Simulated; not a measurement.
SiHSeCl2F at 2 levels of theory: results, times and hardware

SiHSeCl2F (SMILES F[Si](Cl)(Cl)[SeH]) has 6 atoms, and is taken here as neutral and with spin multiplicity 1. A geometry optimisation at the PBE0-D4/def2-SVP level (105 basis functions) finished in 41 s, on 1 thread of an Arm Neoverse V2. Every run below took under a minute.

Neighbour distances at the start: Si–Se 2.27 Å, Si–Cl 2.06 Å, Si–F 1.63 Å, Se–H 1.49 Å. Geometry optimisations, run with an electronic-structure code. Settings: def2-SVP (105 functions). Each run used 1 thread of an Arm Neoverse V2.

Method   Energy (hartree)  Dipole (D)  Wall time
PBE-D4   −3710.35696       1.55        13 s
PBE0-D4  −3710.53735       1.64        41 s

No ratio is drawn from the two times, because of possibly different numbers of steps.

The PBE0-D4 run was launched with:
    dft run input.yaml --threads 1 --pin off --max-ram 2560MiB --backend cpu --events-out ev --progress --plain --runs-dir out

Times are wall-clock times, each measured once on a shared host, where other jobs can slow it. The times of the program are those of a development build of December 2026. Unless noted, its times include a search for a lower state from other starts. Results belong to these settings; their convergence is not shown here.
